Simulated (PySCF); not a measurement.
# C7H12Ge: results and run times by method

C7H12Ge (SMILES C1=C(C2CC2)[CH2][GeH2][CH2]1) has 20 atoms, and is taken here as neutral and with spin multiplicity 1. An NMR calculation at the PBE0/pcSseg-1 level (220 basis functions) took 3.2 min in PySCF, on 1 thread of an Intel Xeon at 2.5 GHz. Every run below took under five minutes.

Neighbour distances: Ge–C 1.97 Å, C–C 1.35 to 1.51 Å, Ge–H 1.54 Å, C–H 1.09 to 1.10 Å. NMR calculations, computed with PySCF 2.14.0 (with in-house routines). Settings: pcSseg-1 (220 functions); density fitting. Hardware for each run: 1 thread of an Intel Xeon at 2.5 GHz.

| Method | Mean C shielding (ppm) | Mean H shielding (ppm) | HOMO–LUMO gap (eV) | Wall time | Notes |
| --- | --- | --- | --- | --- | --- |
| KT2 | 134.7 | 29.09 | 5.14 | 3.1 min |  |
| PBE0 | 133.7 | 29.24 | 7.20 | 3.2 min | also field gradients and fields on a grid |

No ratio is drawn from the two times, since the runs differ in settings.

Times are wall-clock times, each measured once on a shared host, where other jobs can slow it. Results belong to these settings; their convergence is not shown here.
